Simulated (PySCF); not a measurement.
How long does PBE0 take for C5H14SSi?

C5H14SSi (SMILES CCC(C)S[SiH2]C) has 21 atoms, and is taken here as neutral and with spin multiplicity 1. An NMR calculation at the PBE0/pcSseg-1 level (203 basis functions) took 79 s in PySCF, on 1 thread of an Intel Xeon at 2.5 GHz. Every run below took under five minutes.

Neighbour distances include: Si–S 2.14 Å, C–S 1.85 Å, Si–C 1.87 Å, C–C 1.52 to 1.53 Å. NMR calculations, run with PySCF 2.14.0 (with in-house routines). Settings: pcSseg-1 (203 functions); density fitting. Each one ran with 1 thread of an Intel Xeon at 2.5 GHz.

Method  Mean C shielding (ppm)  Mean H shielding (ppm)  HOMO–LUMO gap (eV)  Wall time  Notes
PBE0    160.6                   29.54                   7.20                79 s       continuum solvent, tetrahydrofuran
WP04    146.9                   30.03                   6.36                88 s

No ratio is drawn from the two times, since the runs differ in settings.

Times are wall-clock times, each measured once on a shared host, where other jobs can slow it. The results hold for the settings shown, and need not be converged.
